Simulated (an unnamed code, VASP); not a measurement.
# TiCdS3 at 2 levels of theory: results, times and hardware

The system is a crystal of composition TiCdS3. A relaxation of cell and atoms at the r²SCAN+rVV10 level (5 atoms, 6×6×6 k mesh) finished in 9.6 min in VASP, with 1 MPI rank on an Intel Xeon.

Starting cell: 5 atoms, space group Pm-3m, edges of 4.665 Å, angles of 90°, 20.30 Å³ per atom. Relaxation of cell and atoms, computed with VASP 6.6.1. Settings: plane waves to 550 eV with PAW (Cd, S, Ti_sv); a 6×6×6 k mesh; no spin polarisation. r²SCAN+rVV10 took 9.6 min with 1 MPI rank on an Intel Xeon. Result: relaxed volume 20.75 Å³/atom, no gap.

The time of r²SCAN+rVV10 includes a first relaxation with PBE, which took 88 s.

The cell is the same as at the start above. Single point with forces and stress, computed with the unnamed code. Settings: plane waves to 420 eV with PAW; a 4×4×4 k mesh; no spin polarisation. PBEsol result: no gap, pressure 0.0 GPa.

Each step of the r²SCAN+rVV10 run was launched with `mpirun -np 1 vasp_std > vasp.out`.

Times are wall-clock times, each measured once on a shared host, where other jobs can slow it. The unnamed code was a development build of December 2026. The results hold for the settings shown, and need not be converged.
